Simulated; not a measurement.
# BGeSiH5O: results and run times by method

BGeSiH5O (SMILES [GeH3][B]1O[SiH2]1) has 9 atoms, and is taken here as neutral and with spin multiplicity 1. A run at the CCSD(T)/def2-TZVPP level (222 basis functions) needed 92 s, on 4 threads of an Arm Neoverse V1.

Neighbour distances include: B–Ge 2.05 Å, Si–O 1.76 Å, B–Si 1.91 Å, B–O 1.34 Å. Single points, computed with an electronic-structure code. Each run used 4 threads of an Arm Neoverse V1.

| Method | Basis | Energy (hartree) | Correlation energy (hartree) | HOMO–LUMO gap (eV) | Dipole (D) | Wall time | Notes |
| --- | --- | --- | --- | --- | --- | --- | --- |
| PBE-D4 | def2-TZVPP (222 functions) | −2469.04692 | – | 3.43 | 0.89 | 2.2 s | also forces |
| r²SCAN-D4 | def2-TZVPP (222 functions) | −2469.54453 | – | 3.83 | 0.95 | 3.9 s | also forces |
| B3LYP-D4 | def2-TZVPP (222 functions) | −2469.71904 | – | 5.09 | 1.12 | 3.8 s | also forces |
| PBE0-D4 | def2-TZVPP (222 functions) | −2469.13395 | – | 5.46 | – | 2.5 s |  |
| ωB97X-V | def2-TZVPP (222 functions) | −2469.36446 | – | 9.89 | – | 7.0 s |  |
| B2PLYP | def2-TZVPP (222 functions) | −2469.06577 | – | – | – | 4.7 s | 16 frozen orbitals |
| MP2 | def2-QZVPP (423 functions) | −2467.87741 | −1.00946 | – | – | 17 s | 16 frozen orbitals |
| CCSD(T) | def2-TZVPP (222 functions) | −2467.58865 | −0.77646 | – | – | 92 s | 16 frozen orbitals |

At the same numerical settings on the same kind of machine, r²SCAN-D4/def2-TZVPP took about 1.8 times as long as PBE-D4/def2-TZVPP, and B3LYP-D4/def2-TZVPP about 1.8 times. No ratio to PBE-D4/def2-TZVPP is drawn for the other higher levels, since the runs differ in settings.

The CCSD(T)/def2-TZVPP run was launched with `dft run in.yaml --threads 4 --pin off --events-out ev --progress --plain --max-ram 10444MiB`.

Each time is the wall time of a single run on a shared host, where other jobs can slow it. The times of the program are those of a development build of December 2026. Unless noted, its times include a search for a lower state from other starts. Results belong to these settings; their convergence is not shown here.
